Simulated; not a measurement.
# How long does CCSD(T) take for C5H5NO3?

C5H5NO3 (SMILES COc1ncc(C=O)o1) has 14 atoms, and is taken here as neutral and with spin multiplicity 1. A run at the CCSD(T)/def2-SVP level (151 basis functions) needed 3.5 min, on 2 threads of an Intel Xeon at 2.5 GHz (Skylake/Cascade Lake). Every run below took under five minutes.

Neighbour distances: C–O 1.22 to 1.44 Å, C–N 1.32 to 1.38 Å, C–C 1.38 to 1.46 Å, C–H 1.10 to 1.13 Å. Single points, run with an electronic-structure code. Each one ran with 2 threads of an Intel Xeon at 2.5 GHz (Skylake/Cascade Lake).
- MP2 (def2-TZVPP, 349 functions; 9 frozen orbitals): 70 s; energy −473.11073 hartree, correlation energy −1.67393 hartree
- CCSD(T) (def2-SVP, 151 functions; 9 frozen orbitals): 3.5 min; energy −472.32652 hartree, correlation energy −1.44049 hartree

No cost ratio is given, since the runs differ in settings.

Another geometry was used too. Neighbour distances: C–O 1.21 to 1.42 Å, C–N 1.31 to 1.36 Å, C–C 1.37 to 1.44 Å, C–H 1.07 to 1.11 Å. Single point, computed with an electronic-structure code. Settings: def2-SVP (151 functions); no search from other starts. r²SCAN-D4 took 7.8 s on 2 threads of an Intel Xeon at 2.5 GHz (Skylake/Cascade Lake). Result: energy −473.33132 hartree, HOMO–LUMO gap 3.62 eV.

The CCSD(T)/def2-SVP run was launched with `dft run input.yaml --threads 2 --pin off --max-ram 5220MiB --events-out events.jsonl --progress --plain --runs-dir runs`.

Each time is the wall time of a single run on a shared host, where other jobs can slow it. The program was a development build of December 2026, and later builds may differ in speed. Unless noted, its times include a search for a lower state from other starts. The results hold for the settings shown, and need not be converged.
